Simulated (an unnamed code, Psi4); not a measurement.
# What CCSD(T) cost for HfIF3

HfIF3 (SMILES [F][Hf]([F])([F])[I]) has 5 atoms, and is taken here as neutral and with spin multiplicity 1. A run at the CCSD(T)/def2-TZVPP level (199 basis functions) needed 2.4 min in the unnamed code, on 4 threads of an Arm Neoverse V2.

Neighbour distances: Hf–I 2.71 Å, Hf–F 1.89 Å. Single points, run with the unnamed code. Settings: core potential. Hardware for each run: 4 threads of an Arm Neoverse V2.

| Method | Basis | Energy (hartree) | Correlation energy (hartree) | HOMO–LUMO gap (eV) | Dipole (D) | Wall time | Notes |
| --- | --- | --- | --- | --- | --- | --- | --- |
| LDA | def2-TZVPP (199 functions) | −643.31665 | – | 4.90 | – | 0.85 s |  |
| BLYP-D4 | def2-TZVPP (199 functions) | −645.65733 | – | 4.93 | – | 1.4 s |  |
| B97M-V | def2-TZVPP (199 functions) | −645.62089 | – | 5.54 | – | 6.5 s |  |
| r²SCAN-D4 | def2-TZVPP (199 functions) | −645.76176 | – | 5.51 | 0.17 | 3.5 s | also forces |
| CAM-B3LYP-D4 | def2-TZVPP (199 functions) | −645.64045 | – | 9.29 | – | 2.2 s |  |
| HSE06-D4 | def2-TZVPP (199 functions) | −645.43944 | – | 6.21 | – | 2.0 s |  |
| PBE0-D4 | def2-TZVPP (199 functions) | −645.45410 | – | 6.98 | – | 1.9 s |  |
| B2PLYP | def2-TZVPP (199 functions) | −645.31757 | – | – | – | 3.6 s | 7 frozen orbitals |
| MP2 | def2-QZVPP (334 functions) | −644.81225 | −1.85338 | – | – | 7.0 s | 7 frozen orbitals |
| RPA@PBE | def2-TZVPP (199 functions) | −645.03093 | −2.17389 | – | – | 4.0 s | 7 frozen orbitals |
| CCSD(T) | def2-TZVPP (199 functions) | −644.50950 | −1.56677 | – | – | 2.4 min | 7 frozen orbitals |

With matching settings and hardware, B2PLYP/def2-TZVPP took about 2.6 times as long as BLYP-D4/def2-TZVPP, RPA@PBE/def2-TZVPP about 2.9 times and CCSD(T)/def2-TZVPP about 100 times. No ratio to BLYP-D4/def2-TZVPP is drawn for r²SCAN-D4/def2-TZVPP or MP2/def2-QZVPP, since the runs differ in settings.

Neighbour distances: Hf–I 2.71 Å, Hf–F 1.89 Å. Single points, computed with Psi4 1.11. Settings: density fitting; core potential.

| Method | Basis | Energy (hartree) | Correlation energy (hartree) | HOMO–LUMO gap (eV) | Dipole (D) | Notes |
| --- | --- | --- | --- | --- | --- | --- |
| PBE-D4 | def2-TZVPP (199 functions) | −645.47079 | – | 5.00 | 0.20 |  |
| r²SCAN-D4 | def2-TZVPP (199 functions) | −645.76174 | – | 5.51 | 0.14 |  |
| B3LYP-D4 | def2-TZVPP (199 functions) | −645.85564 | – | 6.50 | 0.27 |  |
| MP2 | def2-QZVPP (334 functions) | −644.81190 | −1.85298 | – | – | 7 frozen orbitals; density fitting for correlation |

No ratio to PBE-D4/def2-TZVPP is drawn for r²SCAN-D4/def2-TZVPP, B3LYP-D4/def2-TZVPP or MP2/def2-QZVPP, since the runs differ in hardware or settings.

The CCSD(T)/def2-TZVPP run was launched with `dft run in.yaml --threads 4 --pin off --events-out ev --progress --plain --max-ram 10444MiB`.

Each time is the wall time of a single run on a shared host, where other jobs can slow it. The times of the unnamed code are those of a development build of December 2026. Unless noted, its times include a search for a lower state from other starts. The results hold for the settings shown, and need not be converged.
